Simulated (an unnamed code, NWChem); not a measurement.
# The cost of calculations on CH5ClGeSe

CH5ClGeSe (SMILES [CH3][GeH]([Cl])[SeH]) has 9 atoms, and is taken here as neutral and with spin multiplicity 1. A run at the CCSD(T)/def2-TZVPP level (239 basis functions) finished in 3.9 min in the unnamed code, on 4 threads of an Arm Neoverse V1.

Neighbour distances include: Ge–Se 2.35 Å, Ge–Cl 2.17 Å, Ge–C 1.94 Å, Se–H 1.47 Å. Single points, computed with the unnamed code. Each run used 4 threads of an Arm Neoverse V1.

| Method | Basis | Energy (hartree) | Correlation energy (hartree) | HOMO–LUMO gap (eV) | Dipole (D) | Wall time | Notes |
| --- | --- | --- | --- | --- | --- | --- | --- |
| LDA | def2-TZVPP (239 functions) | −4971.51768 | – | 4.51 | – | 1.9 s |  |
| revPBE-D4 | def2-TZVPP (239 functions) | −4979.54754 | – | 4.65 | – | 2.2 s |  |
| B97M-V | def2-TZVPP (239 functions) | −4979.04163 | – | 5.27 | – | 12 s |  |
| r²SCAN-D4 | def2-TZVPP (239 functions) | −4979.91202 | – | 5.14 | 2.40 | 6.0 s | also forces |
| HSE06-D4 | def2-TZVPP (239 functions) | −4979.23787 | – | 5.92 | – | 4.7 s |  |
| LC-ωPBE | def2-TZVPP (239 functions) | −4979.23444 | – | 11.54 | – | 3.2 s |  |
| PBE0-D4 | def2-TZVPP (239 functions) | −4979.24505 | – | 6.68 | – | 4.2 s |  |
| B2PLYP | def2-TZVPP (239 functions) | −4979.06621 | – | – | – | 7.0 s | 24 frozen orbitals |
| MP2 | def2-QZVPP (455 functions) | −4977.20486 | −1.49561 | – | – | 27 s | 24 frozen orbitals |
| RPA@PBE | def2-TZVPP (239 functions) | −4976.96967 | −1.43178 | – | – | 5.5 s | 24 frozen orbitals |
| CCSD(T) | def2-TZVPP (239 functions) | −4976.57743 | −0.97195 | – | – | 3.9 min | 24 frozen orbitals |

At the same numerical settings on the same kind of machine, B2PLYP/def2-TZVPP took about 3.7 times as long as LDA/def2-TZVPP, RPA@PBE/def2-TZVPP about 2.9 times and CCSD(T)/def2-TZVPP about 120 times. No ratio to LDA/def2-TZVPP is drawn for r²SCAN-D4/def2-TZVPP or MP2/def2-QZVPP, since the runs differ in settings.

Neighbour distances include: Ge–Se 2.35 Å, Ge–Cl 2.17 Å, Ge–C 1.94 Å, Se–H 1.47 Å. Single points with forces, computed with NWChem 7.3.0.

| Method | Basis | Energy (hartree) | HOMO–LUMO gap (eV) | Dipole (D) |
| --- | --- | --- | --- | --- |
| TPSS | aug-cc-pVDZ (167 functions) | −4979.84082 | 4.71 | 2.37 |
| PBE0 | def2-SVP (121 functions) | −4978.47541 | 6.88 | 2.43 |

The CCSD(T)/def2-TZVPP run was launched with `dft run in.yaml --threads 4 --pin off --events-out ev --progress --plain --max-ram 10444MiB`.

Times are wall-clock times, each measured once on a host shared with other jobs, which makes it rough. The times of the unnamed code are those of a development build of December 2026. Unless noted, its times include a search for a lower state from other starts. The results hold for the settings shown, and need not be converged.
